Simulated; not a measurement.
The cost of calculations on CH7InN2O

CH7InN2O (SMILES N[CH](N)[InH][OH]) has 12 atoms, and is taken here as neutral and with spin multiplicity 1. A run at the r²SCAN-D4/def2-SVP level (117 basis functions) finished in 2.6 s, on 2 threads of an AMD EPYC 7R43 (Zen 3). Every run below took under ten seconds.

Neighbour distances include: In–O 2.06 Å, In–C 2.56 Å, C–N 1.38 Å, In–H 1.92 Å. Single points, run with an electronic-structure code. Each run used 2 threads of an AMD EPYC 7R43 (Zen 3).

Method     Basis                     Energy (hartree)  HOMO–LUMO gap (eV)  Wall time  Notes
r²SCAN-D4  def2-SVP (117 functions)  −416.91461        2.63                2.6 s      no search from other starts; core potential
HF         STO-3G (54 functions)     −5905.53052       –                   0.69 s

No cost ratio is given, since the runs differ in settings.

The r²SCAN-D4/def2-SVP run was launched with:
    dft run input.yaml --threads 2 --pin off --max-ram 5220MiB --events-out events.jsonl --progress --plain --runs-dir runs

Times are wall-clock times, each measured once on a host shared with other jobs, which makes it rough. The times of the program are those of a development build of December 2026. Unless noted, its times include a search for a lower state from other starts. Results belong to these settings; their convergence is not shown here.
